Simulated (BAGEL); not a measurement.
# How long does B3LYP take for B2H4OCl?

B2H4OCl (SMILES [BH3-]B(O)Cl) has 8 atoms, and is taken here with a charge of −1 and with spin multiplicity 1. A run at the B3LYP/6-311+G** level (120 basis functions) took 8.1 s in BAGEL, on 1 thread of an Arm Neoverse V2.

Neighbour distances include: B–Cl 1.86 Å, B–O 1.35 Å, B–B 1.69 Å, O–H 0.96 Å. Single points, computed with BAGEL 1.2.2. Settings: 6-311+G** (120 functions); density fitting with qzvpp-jkfit. Hardware for each run: 1 thread of an Arm Neoverse V2.

| Method | Energy (hartree) | HOMO–LUMO gap (eV) | Wall time |
| --- | --- | --- | --- |
| HF | −586.19348 | 9.68 | 1.3 s |
| B3LYP | −587.72954 | 5.08 | 8.1 s |
| PBE0 | −587.39164 | 5.49 | 8.4 s |

No ratio to HF is drawn for B3LYP or PBE0, because of a very short run.

The B3LYP run was launched with `BAGEL_NUM_THREADS=1 BAGEL calc.json > calc.out`.

Times are wall-clock times, each measured once on a shared host, where other jobs can slow it. The results hold for the settings shown, and need not be converged.
